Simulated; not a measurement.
# How long does CCSD(T) take for Au2O2?

Au2O2 has 4 atoms, and is taken here with a charge of −1 and with spin multiplicity 4, which need not be its ground state. A run at the CCSD(T)/def2-SVPD level (116 basis functions) needed 2.7 min, on 4 threads of an Intel Xeon at 2.5 GHz, building on an earlier run. Every run below took under five minutes.

Neighbour distances: Au–Au 2.65 Å, O–O 1.24 Å. No bond of normal length joins Au2 and O2, which come within 2.90 Å. Single points, computed with an electronic-structure code. Settings: unrestricted; no search from other starts; core potential; started from an earlier run. Each run used 4 threads of an Intel Xeon at 2.5 GHz.

| Method | Basis | Energy (hartree) | Correlation energy (hartree) | Wall time | Notes |
| --- | --- | --- | --- | --- | --- |
| BLYP-D4 | def2-TZVPD (166 functions) | −421.93579 | – | 6.0 s |  |
| PBE-D4 | def2-TZVPD (166 functions) | −421.90353 | – | 4.7 s |  |
| r²SCAN-D4 | def2-TZVPD (166 functions) | −422.00237 | – | 8.5 s |  |
| HSE06-D4 | def2-TZVPD (166 functions) | −421.77208 | – | 8.0 s |  |
| PBE0-D4 | def2-TZVPD (166 functions) | −421.77853 | – | 7.0 s |  |
| r²SCAN0-D4 | def2-TZVPD (166 functions) | −421.83960 | – | 10 s |  |
| B2PLYP | def2-TZVPD (166 functions) | −421.46509 | – | 12 s | 2 frozen orbitals |
| MP2 | def2-TZVPD (166 functions) | −420.63776 | −1.32936 | 8.1 s | 2 frozen orbitals |
| RPA@PBE | def2-TZVPD (166 functions) | −421.04146 | −1.83018 | 9.0 s | 2 frozen orbitals |
| CCSD(T) | def2-SVPD (116 functions) | −420.22182 | −1.11002 | 2.7 min | 2 frozen orbitals |

No ratio to PBE-D4/def2-TZVPD is drawn for the higher levels, because of different settings or a start from an earlier run. The highest filled level lies above zero in at least one run, where the extra charge is then held only by the finite basis. ⟨S²⟩ of the unrestricted determinant reaches 3.93, against 3.75 for a pure spin state.

The CCSD(T)/def2-SVPD run was launched with `dft run in.yaml --threads 4 --pin off --events-out ev --progress --plain --max-ram 3916MiB`.

Times are wall-clock times, each measured once on a host shared with other jobs, which makes it rough. The program was a development build of December 2026, and later builds may differ in speed. Results belong to these settings; their convergence is not shown here.
